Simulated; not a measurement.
Timings for C2H3BClGaO: PBE, CCSD(T) and more

C2H3BClGaO has 9 atoms, and is taken here with a charge of +1 and with spin multiplicity 2. A run at the CCSD(T)/def2-TZVPP level (256 basis functions) took 83 s, on one NVIDIA H100 GPU and 2 threads of an AMD EPYC 7R13 (Zen 3). Every run below took under five minutes.

Neighbour distances include: Ga–C 1.93 Å, B–Cl 1.73 Å, C–O 1.32 Å, C–C 1.36 Å. Single points, computed with an electronic-structure code. Settings: unrestricted.

Method     Basis                       Energy (hartree)  Correlation energy (hartree)  Wall time  Hardware                                            Notes
PBE-D4     def2-TZVPP (256 functions)  −2562.18779       –                             15 s       2 threads, AMD EPYC 7R13 (Zen 3)
r²SCAN-D4  def2-TZVPP (256 functions)  −2562.73543       –                             27 s       2 threads, AMD EPYC 7R13 (Zen 3)
B3LYP-D4   def2-TZVPP (256 functions)  −2562.94591       –                             26 s       2 threads, AMD EPYC 7R13 (Zen 3)
PBE0-D4    def2-TZVPP (256 functions)  −2562.26011       –                             19 s       2 threads, AMD EPYC 7R13 (Zen 3)
ωB97M-V    def2-TZVPP (256 functions)  −2562.67149       –                             87 s       2 threads, AMD EPYC 7R13 (Zen 3)
B2PLYP     def2-TZVPP (256 functions)  −2562.22597       –                             48 s       2 threads, AMD EPYC 7R13 (Zen 3)                    18 frozen orbitals
MP2        def2-QZVPP (477 functions)  −2560.89938       −1.32728                      39 s       1 × NVIDIA H100 + 2 threads, AMD EPYC 7R13 (Zen 3)  18 frozen orbitals
CCSD(T)    def2-TZVPP (256 functions)  −2560.61048       −1.09941                      83 s       1 × NVIDIA H100 + 2 threads, AMD EPYC 7R13 (Zen 3)  18 frozen orbitals

No ratio to PBE-D4/def2-TZVPP is drawn for the higher levels, because of different hardware or settings or searches for a lower state.

The CCSD(T)/def2-TZVPP run was launched with:
    dft run in.yaml --threads 2 --pin off --events-out ev --progress --plain --max-ram 22528MiB --backend cuda --devices 0, --max-vram 18GiB

Each time is the wall time of a single run on a shared host, where other jobs can slow it. Other jobs may have used the GPU too. The program was a development build of December 2026, and later builds may differ in speed. Unless noted, its times include a search for a lower state from other starts. The results hold for the settings shown, and need not be converged.
